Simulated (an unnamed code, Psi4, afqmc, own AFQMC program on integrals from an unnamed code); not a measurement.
# What PBE and CCSDT(Q) cost for CH3Se

CH3Se (SMILES C[Se]) has 5 atoms, and is taken here as neutral and with spin multiplicity 2. A run at the CCSDT(Q)/def2-TZVP level (97 basis functions) took 23 s in the unnamed code, on one NVIDIA H100 GPU and 1 thread of an AMD EPYC 7R13 (Zen 3).

Neighbour distances: C–Se 1.95 Å, C–H 1.09 Å. Single points, run with the unnamed code. Settings: STO-3G (26 functions); unrestricted. Each one ran with 1 thread of an Arm Neoverse V1.

| Method | Energy (hartree) | Correlation energy (hartree) | Wall time | Notes |
| --- | --- | --- | --- | --- |
| PBE | −2413.78837 | – | 24 s |  |
| revPBE | −2414.04513 | – | 13 s |  |
| r²SCAN | −2414.33203 | – | 52 s |  |
| HF | −2412.68725 | – | 0.66 s |  |
| B3LYP | −2414.26248 | – | 8.1 s |  |
| HSE06 | −2414.01110 | – | 17 s |  |
| PBE0 | −2414.01474 | – | 14 s |  |
| B2PLYP | −2413.87718 | – | 15 s | 10 frozen orbitals |
| MP2 | −2412.75215 | −0.06490 | 0.75 s | 10 frozen orbitals |
| RPA@PBE | −2412.83356 | −0.15375 | 41 s | 10 frozen orbitals |
| CCSD(T) | −2412.77495 | −0.08770 | 1.0 s | 10 frozen orbitals |
| CCSDT | −2412.77506 | −0.08781 | 3.3 s | 10 frozen orbitals |
| CCSDT(Q) | −2412.77514 | −0.08789 | 4.5 s | 10 frozen orbitals |
| full CI | −2412.77515 | – | 1.8 min | 10 frozen orbitals |

No ratio to PBE is drawn for the higher levels, because of different settings or searches for a lower state. CCSDT(Q) lies 0.19 millihartree below CCSD(T).

Another geometry was used too. Neighbour distances: C–Se 1.93 Å, C–H 1.10 Å. Single point, run with afqmc (an in-house AFQMC program). Settings: def2-TZVP (97 functions); unrestricted; 13 correlated electrons; integrals made beforehand. AFQMC/HF (phaseless, with the HF trial state; statistical error 0.65 millihartree) result: energy −2439.80232 hartree.

Neighbour distances: C–Se 1.95 Å, C–H 1.09 Å. Single points, run with Psi4 1.11. Settings: unrestricted.

| Method | Basis | Energy (hartree) | Correlation energy (hartree) | Dipole (D) | Notes |
| --- | --- | --- | --- | --- | --- |
| BP86 | cc-pVDZ (56 functions) | −2441.67044 | – | 1.49 | also forces |
| M06-L | def2-TZVP (97 functions) | −2441.36012 | – | 1.48 |  |
| HF | def2-TZVP (97 functions) | −2439.45761 | – | 1.65 |  |
| PBE0 | def2-TZVP (97 functions) | −2441.10928 | – | 1.57 |  |
| MP2 | pcseg-2 (115 functions) | −2439.84126 | −0.36753 | – | 10 frozen orbitals; density fitting for correlation |

No ratio to BP86/cc-pVDZ is drawn for M06-L/def2-TZVP, PBE0/def2-TZVP or MP2/pcseg-2, since the runs differ in settings.

Neighbour distances: C–Se 1.93 Å, C–H 1.10 Å. Single points, computed with the unnamed code. Settings: unrestricted.

| Method | Basis | Energy (hartree) | Correlation energy (hartree) | Wall time | Hardware | Notes |
| --- | --- | --- | --- | --- | --- | --- |
| PBE | def2-TZVP (97 functions) | −2441.02379 | – | 10 s | 1 thread, AMD EPYC 7R13 (Zen 3) |  |
| CCSD(T) | def2-TZVPP (121 functions) | −2439.81023 | −0.35208 | 7.5 s | 1 × NVIDIA H100 + 1 thread, AMD EPYC 7R13 (Zen 3) | 15 frozen orbitals |
| CCSDT(Q) | def2-TZVP (97 functions) | −2439.80310 | −0.34606 | 23 s | 1 × NVIDIA H100 + 1 thread, AMD EPYC 7R13 (Zen 3) | 15 frozen orbitals |

No ratio to PBE/def2-TZVP is drawn for CCSD(T)/def2-TZVPP or CCSDT(Q)/def2-TZVP, since the runs differ in hardware or settings.

The CCSDT(Q)/def2-TZVP run was launched with `dft run in.yaml --threads 1 --pin off --events-out ev --progress --plain --max-ram 24576MiB --backend cuda --devices 0, --max-vram 18GiB`.

Times are wall-clock times, each measured once on a host shared with other jobs, which makes it rough. Other jobs may have used the GPU too. The unnamed code was a development build of December 2026, and later builds may differ in speed. Unless noted, its times include a search for a lower state from other starts. The results hold for the settings shown, and need not be converged.
